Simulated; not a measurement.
# LiBSiH2I: results and run times by method

LiBSiH2I has 6 atoms, and is taken here with a charge of +1 and with spin multiplicity 1. A run at the r²SCAN-D4/def2-SVP level (77 basis functions) took 5.1 s, on 1 thread of an Intel Xeon at 2.5 GHz (Skylake/Cascade Lake).

Neighbour distances include: B–I 2.08 Å, Li–I 3.11 Å, B–Si 1.85 Å, Li–Si 2.60 Å. No bond of normal length joins LiBSiI, H and H, which come within 0.84 Å. Single points, run with an electronic-structure code. Each run used 1 thread of an Intel Xeon at 2.5 GHz (Skylake/Cascade Lake).
- r²SCAN-D4 (def2-SVP, 77 functions; no search from other starts; core potential): 5.1 s; energy −620.35548 hartree
- HF (STO-3G, 48 functions): 1.7 s; energy −7168.89473 hartree

No ratio is drawn from the two times, since the runs differ in settings.

The r²SCAN-D4/def2-SVP run was launched with `dft run input.yaml --threads 1 --pin off --max-ram 2610MiB --events-out events.jsonl --progress --plain --runs-dir runs`.

Times are wall-clock times, each measured once on a host shared with other jobs, which makes it rough. The times of the program are those of a development build of December 2026. Unless noted, its times include a search for a lower state from other starts. Results belong to these settings; their convergence is not shown here.
